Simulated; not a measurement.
# The cost of calculations on Si12O23F

The system is a supercell of composition Si12O23F with a charge of −1 per cell. A run at the HSE06 level (36 atoms, 1×1×1 shifted k mesh) needed 13 s, on 8 threads of an Intel Xeon Platinum 8488C (Sapphire Rapids), building on an earlier run.

Cell: 36 atoms, edges of 7.454, 7.454 and 10.042 Å, angles of 70.3°, 70.3° and 71.4°, 13.36 Å³ per atom. Single points with forces, computed with an electronic-structure code. Settings: a 1×1×1 shifted k mesh; no spin polarisation. Each run used 8 threads of an Intel Xeon Platinum 8488C (Sapphire Rapids).

| Method | Basis | Gap (eV) | Largest force (eV/Å) | Wall time | Notes |
| --- | --- | --- | --- | --- | --- |
| LDA | PAW (an earlier set), 420 eV | 4.51 | 0.385 | 1.7 s |  |
| PBE | PAW (an earlier set), 550 eV | 4.76 | 0.012 | 2.2 s |  |
| r²SCAN | PAW (an earlier set), 500 eV | 5.22 | 0.370 | 3.4 s |  |
| HSE06 | PAW (an earlier set), 420 eV | 6.19 | 0.461 | 13 s | started from an earlier run; also populations and analysis of states |

No ratio to PBE is drawn for r²SCAN or HSE06, since the runs differ in settings. From LDA to HSE06 the gap goes from 4.51 to 6.19 eV.

The HSE06 run was launched with `dft run input.yaml --threads 8 --pin off --max-ram 19783MiB --backend cpu --events-out ev --progress --plain --runs-dir out`.

Each time is the wall time of a single run on a shared host, where other jobs can slow it. The program was a development build of December 2026, and later builds may differ in speed. Gaps lie between the cell's highest filled and lowest empty level on the k mesh. The 1×1×1 mesh is coarse, and a denser one would cost more. The results hold for the settings shown, and need not be converged.
